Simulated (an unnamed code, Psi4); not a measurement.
# What CCSD(T) cost for GaH2S2F

GaH2S2F (SMILES [F][Ga]([SH])[SH]) has 6 atoms, and is taken here as neutral and with spin multiplicity 1. A run at the CCSD(T)/def2-TZVPP level (191 basis functions) needed 39 s in the unnamed code, on 4 threads of an Arm Neoverse V2.

Neighbour distances: Ga–S 2.18 Å, Ga–F 1.75 Å, S–H 1.34 to 1.35 Å. Single points, run with the unnamed code. Each run used 4 threads of an Arm Neoverse V2.

| Method | Basis | Energy (hartree) | Correlation energy (hartree) | HOMO–LUMO gap (eV) | Dipole (D) | Wall time | Notes |
| --- | --- | --- | --- | --- | --- | --- | --- |
| LDA | def2-TZVPP (191 functions) | −2816.07196 | – | 4.46 | – | 0.70 s |  |
| revPBE-D4 | def2-TZVPP (191 functions) | −2822.17294 | – | 4.69 | – | 1.1 s |  |
| B97M-V | def2-TZVPP (191 functions) | −2821.87271 | – | 5.21 | – | 4.9 s |  |
| r²SCAN-D4 | def2-TZVPP (191 functions) | −2822.37978 | – | 5.20 | 1.73 | 3.0 s | also forces |
| HSE06-D4 | def2-TZVPP (191 functions) | −2821.84091 | – | 6.01 | – | 2.0 s |  |
| PBE0-D4 | def2-TZVPP (191 functions) | −2821.86019 | – | 6.78 | – | 1.9 s |  |
| ωB97X-V | def2-TZVPP (191 functions) | −2822.14791 | – | 11.20 | – | 4.7 s |  |
| PBE-QIDH | def2-TZVPP (191 functions) | −2821.33820 | – | – | – | 2.9 s | 20 frozen orbitals |
| MP2 | def2-QZVPP (346 functions) | −2820.31001 | −1.12621 | – | – | 8.0 s | 20 frozen orbitals |
| RPA@PBE | def2-TZVPP (191 functions) | −2820.34596 | −1.30193 | – | – | 2.3 s | 20 frozen orbitals |
| CCSD(T) | def2-TZVPP (191 functions) | −2820.00205 | −0.88548 | – | – | 39 s | 20 frozen orbitals |

At the same numerical settings on the same kind of machine, PBE-QIDH/def2-TZVPP took about 2.7 times as long as revPBE-D4/def2-TZVPP, RPA@PBE/def2-TZVPP about 2.2 times and CCSD(T)/def2-TZVPP about 37 times. No ratio to revPBE-D4/def2-TZVPP is drawn for r²SCAN-D4/def2-TZVPP or MP2/def2-QZVPP, since the runs differ in settings.

Neighbour distances: Ga–S 2.18 Å, Ga–F 1.75 Å, S–H 1.34 to 1.35 Å. Single points, run with Psi4 1.11. Settings: density fitting.

| Method | Basis | Energy (hartree) | Correlation energy (hartree) | HOMO–LUMO gap (eV) | Dipole (D) | Notes |
| --- | --- | --- | --- | --- | --- | --- |
| PBE-D4 | def2-TZVPP (191 functions) | −2821.75797 | – | 4.61 | 1.69 |  |
| r²SCAN-D4 | def2-TZVPP (191 functions) | −2822.37988 | – | 5.20 | 1.72 |  |
| ωB97M-V | def2-TZVPP (191 functions) | −2822.30954 | – | 10.84 | 1.72 |  |
| MP2 | def2-QZVPP (346 functions) | −2820.30953 | −1.12591 | – | – | 20 frozen orbitals; density fitting for correlation |
| CCSD(T) | def2-TZVPP (191 functions) | −2820.00280 | −0.88639 | – | – | 20 frozen orbitals; density fitting for correlation |

No ratio to PBE-D4/def2-TZVPP is drawn for the higher levels, since the runs differ in hardware or settings.

The CCSD(T)/def2-TZVPP (unnamed code) run was launched with `dft run in.yaml --threads 4 --pin off --events-out ev --progress --plain --max-ram 10444MiB`.

Each time is the wall time of a single run on a shared host, where other jobs can slow it. The unnamed code was a development build of December 2026, and later builds may differ in speed. Unless noted, its times include a search for a lower state from other starts. Results belong to these settings; their convergence is not shown here.
